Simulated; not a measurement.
# The cost of calculations on CH5SSi

CH5SSi has 8 atoms, and is taken here with a charge of +1 and with spin multiplicity 1. A run at the CCSD(T)/def2-TZVPP level (185 basis functions) needed 12 s, on 2 threads of an Intel Xeon 6975P-C (Granite Rapids).

Neighbour distances include: Si–S 2.21 Å, C–S 1.82 Å, Si–C 1.66 Å, S–H 1.36 Å. No bond of normal length joins CH3SSi and H2, which come within 2.41 Å. Single points, run with an electronic-structure code. Settings: def2-TZVPP (185 functions). Hardware for each run: 2 threads of an Intel Xeon 6975P-C (Granite Rapids).

| Method | Energy (hartree) | Correlation energy (hartree) | HOMO–LUMO gap (eV) | Wall time | Notes |
| --- | --- | --- | --- | --- | --- |
| PBE-D4 | −728.05531 | – | – | 1.0 s |  |
| r²SCAN-D4 | −728.34398 | – | – | 1.9 s |  |
| B3LYP-D4 | −728.47288 | – | – | 1.3 s |  |
| PBE0-D4 | −728.11366 | – | 5.25 | 1.2 s |  |
| ωB97M-V | −728.34846 | – | – | 3.6 s |  |
| CCSD(T) | −727.41134 | −0.54116 | – | 12 s | 11 frozen orbitals |

With matching settings and hardware, r²SCAN-D4 took about 1.9 times as long as PBE-D4, ωB97M-V about 3.6 times and CCSD(T) about 12 times.

The CCSD(T) run was launched with `dft run in.yaml --threads 2 --pin off --events-out ev --progress --plain --max-ram 4352MiB`.

Times are wall-clock times, each measured once on a host shared with other jobs, which makes it rough. The program was a development build of December 2026, and later builds may differ in speed. Unless noted, its times include a search for a lower state from other starts. The results hold for the settings shown, and need not be converged.
